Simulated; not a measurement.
# C6H7NO: results and run times by method

C6H7NO (SMILES NC1=C(C=O)C=CC1) has 15 atoms, and is taken here as neutral and with spin multiplicity 1. A run at the CCSD(T)/def2-SVP level (147 basis functions) finished in 1.9 min, on 2 threads of an Intel Xeon at 2.5 GHz (Skylake/Cascade Lake). Every run below took under five minutes.

Neighbour distances include: C–O 1.22 Å, C–N 1.35 Å, C–C 1.35 to 1.51 Å, N–H 1.01 Å. Single points, run with an electronic-structure code. Hardware for each run: 2 threads of an Intel Xeon at 2.5 GHz (Skylake/Cascade Lake).
- MP2 (def2-TZVPP, 346 functions; 8 frozen orbitals): 52 s; energy −362.08384 hartree, correlation energy −1.38678 hartree
- CCSD(T) (def2-SVP, 147 functions; 8 frozen orbitals): 1.9 min; energy −361.51664 hartree, correlation energy −1.22699 hartree

No cost ratio is given, since the runs differ in settings.

Another geometry was used too. Neighbour distances include: C–O 1.21 Å, C–N 1.35 Å, C–C 1.33 to 1.50 Å, N–H 1.00 Å. Single point, computed with an electronic-structure code. Settings: def2-SVP (147 functions); no search from other starts. r²SCAN-D4 took 6.9 s on 2 threads of an Intel Xeon at 2.5 GHz (Skylake/Cascade Lake). Result: energy −362.32594 hartree, HOMO–LUMO gap 3.20 eV.

The CCSD(T)/def2-SVP run was launched with `dft run input.yaml --threads 2 --pin off --max-ram 5220MiB --events-out events.jsonl --progress --plain --runs-dir runs`.

Times are wall-clock times, each measured once on a shared host, where other jobs can slow it. The program was a development build of December 2026, and later builds may differ in speed. Unless noted, its times include a search for a lower state from other starts. The results hold for the settings shown, and need not be converged.
